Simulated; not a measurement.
# Timings for ZrMnN2: PBE and r²SCAN

The system is a crystal of composition ZrMnN2. A run at the r²SCAN level (4 atoms, 12×12×8 k mesh) finished in 46 s, on 1 thread of an Intel Xeon Platinum 8488C (Sapphire Rapids). Every run below took under five minutes.

Cell: 4 atoms, space group P4/mmm, edges of 3.166, 3.166 and 4.412 Å, angles of 90°, 11.06 Å³ per atom. Single points with forces, stress and populations, computed with an electronic-structure code. Settings: a 12×12×8 k mesh; spin-polarised. Each one ran with 1 thread of an Intel Xeon Platinum 8488C (Sapphire Rapids).

| Method | Basis | Gap (eV) | Pressure (GPa) | Net moment (μB) | Wall time | Notes |
| --- | --- | --- | --- | --- | --- | --- |
| PBE | PAW, 420 eV | none | 0.0 | 3.78 | 61 s | also bands on a path, DOS, Bader charges and fields on a grid |
| r²SCAN | PAW, 500 eV | none | 2.2 | 4.19 | 46 s |  |

No ratio is drawn from the two times, since the runs differ in settings.

The r²SCAN run was launched with `dft run input.yaml --threads 1 --pin off --max-ram 2560MiB --backend cpu --events-out ev --progress --plain --runs-dir out`.

Times are wall-clock times, each measured once on a host shared with other jobs, which makes it rough. The program was a development build of December 2026, and later builds may differ in speed. With spin, its times can include a search for a lower state. Some runs may not have reached the lowest state. The results hold for the settings shown, and need not be converged.
